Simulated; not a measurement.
# Timings for CH3InSi: PBE0 and CCSD(T)

CH3InSi (SMILES [CH2]1[SiH-][In+]1) has 6 atoms, and is taken here as neutral and with spin multiplicity 3, which need not be its ground state. A run at the CCSD(T)/def2-TZVPP level (165 basis functions) finished in 2.1 min, on 2 threads of an Arm Neoverse V2. Every run below took under five minutes.

Neighbour distances include: In–Si 2.97 Å, In–C 2.39 Å, Si–C 1.85 Å, Si–H 1.52 Å. Single points, computed with an electronic-structure code. Settings: unrestricted; core potential. Each one ran with 2 threads of an Arm Neoverse V2.

| Method | Basis | Energy (hartree) | Correlation energy (hartree) | Dipole (D) | Wall time | Notes |
| --- | --- | --- | --- | --- | --- | --- |
| PBE0 | def2-TZVPD (163 functions) | −519.30499 | – | 1.54 | 6.0 s | also forces |
| CCSD(T) | def2-TZVPP (165 functions) | −518.28481 | −0.58210 | – | 2.1 min | 10 frozen orbitals |

No cost ratio is given, since the runs differ in settings.

The CCSD(T)/def2-TZVPP run was launched with `dft run input.yaml --threads 2 --pin off --max-ram 4350MiB --events-out events.jsonl --progress --plain --runs-dir runs`.

Each time is the wall time of a single run on a shared host, where other jobs can slow it. The times of the program are those of a development build of December 2026. Unless noted, its times include a search for a lower state from other starts. Results belong to these settings; their convergence is not shown here.
